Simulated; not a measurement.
# How long does RPA@PBE take for Cs3Ge3Br9?

Cs3Ge3Br9 has 15 atoms, and is taken here as neutral and with spin multiplicity 1. A run at the RPA@PBE/def2-SVP level (456 basis functions) needed 12 s, on one NVIDIA H100 GPU and 2 threads of an AMD EPYC 7R13 (Zen 3), building on an earlier run. Every run below took under a minute.

Neighbour distances: Cs–Cs 5.89 Å, Cs–Br 3.56 to 3.80 Å, Cs–Ge 4.12 to 4.38 Å, Ge–Br 2.47 to 2.62 Å. Single points, run with an electronic-structure code. Settings: no search from other starts; core potential; started from an earlier run. Each run used one NVIDIA H100 GPU and 2 threads of an AMD EPYC 7R13 (Zen 3).

| Method | Basis | Energy (hartree) | Correlation energy (hartree) | HOMO–LUMO gap (eV) | Dipole (D) | Wall time | Notes |
| --- | --- | --- | --- | --- | --- | --- | --- |
| LDA | def2-TZVP (663 functions) | −29418.00057 | – | 3.52 | – | 11 s | density fitting |
| PBE-D4 | def2-TZVP (663 functions) | −29455.29168 | – | 3.60 | 3.79 | 10 s | density fitting; also forces |
| r²SCAN-D4 | def2-TZVP (663 functions) | −29459.54000 | – | 3.99 | – | 8.5 s | density fitting |
| PBE0-D4 | def2-TZVP (663 functions) | −29456.21777 | – | 5.23 | – | 9.5 s | density fitting |
| MP2 | def2-SVP (456 functions) | −29437.41837 | −2.87759 | – | – | 12 s | 108 frozen orbitals |
| RPA@PBE | def2-SVP (456 functions) | −29438.44756 | −4.08804 | – | – | 12 s | 108 frozen orbitals |

No ratio to PBE-D4/def2-TZVP is drawn for the higher levels, since the runs differ in settings.

The RPA@PBE/def2-SVP run was launched with `dft run in.yaml --threads 2 --pin off --events-out ev --progress --plain --max-ram 32768MiB --backend cuda --devices 0, --max-vram 18GiB`.

Times are wall-clock times, each measured once on a host shared with other jobs, which makes it rough. Other jobs may have used the GPU too. The program was a development build of December 2026, and later builds may differ in speed. The results hold for the settings shown, and need not be converged.
